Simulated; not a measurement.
Timings for CHOSi: PBE, CCSD(T) and more

CHOSi has 4 atoms, and is taken here as neutral and with spin multiplicity 6, which need not be its ground state. A run at the CCSD(T)/def2-QZVPP level (214 basis functions) finished in 54 s, on 4 threads of an Arm Neoverse V1. Every run below took under five minutes.

Neighbour distances: Si–C 1.96 Å, C–O 1.19 Å, C–H 1.11 Å. Single points, run with an electronic-structure code.

Method           Basis                       Energy (hartree)  Correlation energy (hartree)  Dipole (D)  Wall time  Hardware                                            Notes
PBE              cc-pVDZ (51 functions)      −402.82386        –                             –           1.3 s      1 thread, Arm Neoverse V1                           unrestricted
r²SCAN           cc-pVDZ (51 functions)      −403.02518        –                             1.33        3.5 s      1 thread, Arm Neoverse V1                           unrestricted; also forces
HF               cc-pVDZ (51 functions)      −402.00665        –                             –           1.2 s      1 thread, Arm Neoverse V1                           unrestricted
B3LYP            cc-pVDZ (51 functions)      −403.10681        –                             –           1.8 s      1 thread, Arm Neoverse V1                           unrestricted
HSE06            cc-pVDZ (51 functions)      −402.84388        –                             –           2.1 s      1 thread, Arm Neoverse V1                           unrestricted
PBE0             cc-pVDZ (51 functions)      −402.85555        –                             1.22        2.0 s      1 thread, Arm Neoverse V1                           unrestricted; also forces
PBE-QIDH         cc-pVDZ (51 functions)      −402.71258        –                             –           2.3 s      1 thread, Arm Neoverse V1                           7 frozen orbitals; unrestricted
MP2              cc-pVDZ (51 functions)      −402.30031        −0.29366                      –           1.5 s      1 thread, Arm Neoverse V1                           7 frozen orbitals; unrestricted; also forces
RPA@PBE          cc-pVDZ (51 functions)      −402.49839        −0.52927                      –           2.2 s      1 thread, Arm Neoverse V1                           7 frozen orbitals; unrestricted
MRCISD+Q(13,11)  cc-pVDZ (51 functions)      −402.34137        –                             –           22 s       1 thread, Arm Neoverse V1                           frozen core; restricted open-shell
CCSD(T)          cc-pVDZ (51 functions)      −402.34473        −0.33808                      –           9.0 s      1 thread, Arm Neoverse V1                           7 frozen orbitals; unrestricted; also forces
CCSD(T)          def2-TZVPP (118 functions)  −402.47912        −0.42556                      –           24 s       1 × NVIDIA H100 + 2 threads, AMD EPYC 7R13 (Zen 3)  7 frozen orbitals; unrestricted
CCSD(T)          def2-QZVPP (214 functions)  −402.52233        −0.45492                      –           54 s       4 threads, Arm Neoverse V1                          7 frozen orbitals; unrestricted
CCSDT(Q)         cc-pVDZ (51 functions)      −402.34672        −0.34006                      –           66 s       1 thread, Arm Neoverse V1                           7 frozen orbitals; unrestricted

No ratio to PBE/cc-pVDZ is drawn for the higher levels, because of different hardware or settings or searches for a lower state. CCSDT(Q)/cc-pVDZ lies 1.99 millihartree below CCSD(T)/cc-pVDZ.

The CCSD(T)/def2-QZVPP run was launched with:
    dft run in.yaml --threads 4 --pin off --events-out ev --progress --plain --max-ram 9574MiB

Times are wall-clock times, each measured once on a shared host, where other jobs can slow it. Other jobs may have used the GPU too. The program was a development build of December 2026, and later builds may differ in speed. Unless noted, its times include a search for a lower state from other starts. The results hold for the settings shown, and need not be converged.
